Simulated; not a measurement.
The cost of calculations on Lu2TeS2

The system is a crystal of composition Lu2TeS2. A run at the r²SCAN level (5 atoms, 6×6×4 k mesh) needed 11 s, on 1 thread of an Intel Xeon 6975P-C (Granite Rapids), building on an earlier run. Every run below took under a minute.

Cell: 5 atoms, space group P-3m1, edges of 4.394, 4.394 and 7.611 Å, angles of 90°, 90° and 120°, 25.45 Å³ per atom. Single points, run with an electronic-structure code. Settings: a 6×6×4 k mesh; no spin polarisation. Hardware for each run: 1 thread of an Intel Xeon 6975P-C (Granite Rapids).

Method  Basis        Gap (eV)  Pressure (GPa)  Largest force (eV/Å)  Wall time  Notes
PBE     PAW, 420 eV  1.43      0.0             0.004                 46 s       also forces, stress, bands on a path, DOS, Bader charges, populations and fields on a grid
PBEsol  PAW, 420 eV  1.32      −3.0            0.083                 48 s       also forces, stress, bands on a path, DOS, Bader charges, populations and fields on a grid
r²SCAN  PAW, 500 eV  1.83      –               –                     11 s       started from an earlier run; also analysis of states

No ratio to PBE is drawn for r²SCAN, since the runs differ in settings.

The r²SCAN run was launched with:
    dft run input.yaml --threads 1 --pin off --max-ram 2560MiB --backend cpu --events-out ev --progress --plain --runs-dir out

Times are wall-clock times, each measured once on a host shared with other jobs, which makes it rough. The program was a development build of December 2026, and later builds may differ in speed. Gaps are read on the k mesh, which can miss the band edges. Results belong to these settings; their convergence is not shown here.
